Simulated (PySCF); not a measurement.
# C4H3O at 6 levels of theory: results, times and hardware

C4H3O (SMILES C#CC=C[O-]) has 8 atoms, and is taken here with a charge of −1 and with spin multiplicity 1. A run at the MP2/cc-pVDZ level (85 basis functions) finished in 13 s in PySCF, on 1 thread of an Intel Xeon at 2.7 GHz. Every run below took under five minutes.

Neighbour distances: C–O 1.25 Å, C–C 1.21 to 1.39 Å, C–H 1.05 to 1.13 Å. Single points, run with PySCF 2.14.0. Hardware for each run: 1 thread of an Intel Xeon at 2.7 GHz.

| Method | Basis | Energy (hartree) | Correlation energy (hartree) | HOMO–LUMO gap (eV) | Wall time | Notes |
| --- | --- | --- | --- | --- | --- | --- |
| BP86 | aug-cc-pVDZ (142 functions) | −229.44076 | – | 2.23 | 69 s | also forces |
| HF | def2-SVP (85 functions) | −227.82350 | – | 11.72 | 7.8 s | also forces |
| B3LYP | 6-31G* (81 functions) | −229.38426 | – | 5.58 | 26 s | Cartesian functions; also forces |
| PBE0 | def2-SVP (85 functions) | −228.95553 | – | 5.94 | 27 s | also forces |
| B2PLYP | def2-TZVP (173 functions) | −229.30991 | – | – | 60 s | 5 frozen orbitals |
| MP2 | cc-pVDZ (85 functions) | −228.71248 | −0.69916 | – | 13 s | 5 frozen orbitals; also forces |

At the same numerical settings on the same kind of machine, PBE0/def2-SVP took about 3.4 times as long as HF/def2-SVP. No ratio to HF/def2-SVP is drawn for B3LYP/6-31G*, B2PLYP/def2-TZVP or MP2/cc-pVDZ, since the runs differ in settings. The highest filled level lies above zero in at least one run, where the extra charge is then held only by the finite basis.

The MP2/cc-pVDZ run was launched with `OMP_NUM_THREADS=1 python job.py`.

Each time is the wall time of a single run on a host shared with other jobs, which makes it rough. The results hold for the settings shown, and need not be converged.
